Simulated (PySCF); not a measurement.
# C3H7BFP: results and run times by method

C3H7BFP (SMILES FCC#C[BH2-][PH3+]) has 13 atoms, and is taken here as neutral and with spin multiplicity 1. An NMR calculation at the B3LYP/pcSseg-1 level (144 basis functions) took 11 s in PySCF, on 1 thread of an Arm Neoverse V2. Every run below took under a minute.

Neighbour distances include: B–P 1.95 Å, C–F 1.38 Å, C–C 1.22 to 1.46 Å, B–C 1.56 Å. NMR calculations, run with PySCF 2.14.0 (with in-house routines). Settings: pcSseg-1 (144 functions); density fitting. Each run used 1 thread of an Arm Neoverse V2.
- LDA: 12 s; mean C shielding 83.9 ppm, mean H shielding 26.80 ppm, HOMO–LUMO gap 4.59 eV
- PBE: 15 s; mean C shielding 88.2 ppm, mean H shielding 27.25 ppm, HOMO–LUMO gap 4.64 eV
- B3LYP: 11 s; mean C shielding 88.0 ppm, mean H shielding 27.59 ppm, HOMO–LUMO gap 6.31 eV
- PBE0: 13 s; mean C shielding 92.9 ppm, mean H shielding 27.45 ppm, HOMO–LUMO gap 6.75 eV
- WP04: 12 s; mean C shielding 84.5 ppm, mean H shielding 28.02 ppm, HOMO–LUMO gap 5.91 eV

At the same numerical settings on the same kind of machine, B3LYP took about 0.74 times as long as PBE. A ratio under one can come from fewer iterations or a quieter host. No ratio to PBE is drawn for PBE0 or WP04, because of possibly different loads on the hosts.

Each time is the wall time of a single run on a shared host, where other jobs can slow it. The results hold for the settings shown, and need not be converged.
